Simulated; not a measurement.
# C4H10BF at 2 levels of theory: results, times and hardware

C4H10BF (SMILES CCC(C)BF) has 16 atoms, and is taken here as neutral and with spin multiplicity 1. A run at the r²SCAN-D4/def2-SVP level (134 basis functions) took 2.5 s, on 2 threads of an Arm Neoverse V1. Every run below took under ten seconds.

Neighbour distances include: B–F 1.32 Å, C–C 1.52 to 1.54 Å, B–C 1.59 Å, C–H 1.09 to 1.10 Å. Single points, run with an electronic-structure code. Each run used 2 threads of an Arm Neoverse V1.
- r²SCAN-D4 (def2-SVP, 134 functions; no search from other starts): 2.5 s; energy −282.81621 hartree
- HF (STO-3G, 40 functions): 0.24 s; energy −277.93405 hartree

No cost ratio is given, since the runs differ in settings.

The r²SCAN-D4/def2-SVP run was launched with `dft run input.yaml --threads 2 --pin off --max-ram 4350MiB --events-out events.jsonl --progress --plain --runs-dir runs`.

Times are wall-clock times, each measured once on a host shared with other jobs, which makes it rough. The times of the program are those of a development build of December 2026. Unless noted, its times include a search for a lower state from other starts. Results belong to these settings; their convergence is not shown here.
